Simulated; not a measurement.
# What r²SCAN and HSE06 cost for Sr32MgO32

The system is a supercell of composition Sr32MgO32 with a charge of +1 per cell. A run at the HSE06 level (65 atoms, 1×1×1 shifted k mesh) finished in 28 s, on one NVIDIA GB200 GPU and 8 threads of an Arm Neoverse V2.

Cell: 65 atoms, edges of 10.245 Å, angles of 90°, 16.55 Å³ per atom. Single points with forces, populations and analysis of states, computed with an electronic-structure code. Settings: a 1×1×1 shifted k mesh; spin-polarised; symmetry off. Each one ran with one NVIDIA GB200 GPU and 8 threads of an Arm Neoverse V2.
- r²SCAN (plane waves to 500 eV with PAW): 5.8 s; gap 0.10 eV, largest force 0.157 eV/Å, net moment 0.99 μB
- HSE06 (plane waves to 420 eV with PAW): 28 s; gap 0.37 eV, largest force 0.182 eV/Å, net moment 1.00 μB

No cost ratio is given, since the runs differ in settings. At one k point in this cell, the results of HSE06 may be off.

The HSE06 run was launched with `dft run in.yaml --threads 8 --pin off --max-ram 118750MiB --runs-dir r --events-out ev --progress --plain --backend cuda --devices 0, --max-vram 170GiB`.

Each time is the wall time of a single run on a host shared with other jobs, which makes it rough. Other jobs may have used the GPU too. The times of the program are those of a development build of December 2026. With spin, its times can include a search for a lower state. Gaps lie between the cell's highest filled and lowest empty level on the k mesh. Some runs may not have reached the lowest state. The results hold for the settings shown, and need not be converged.
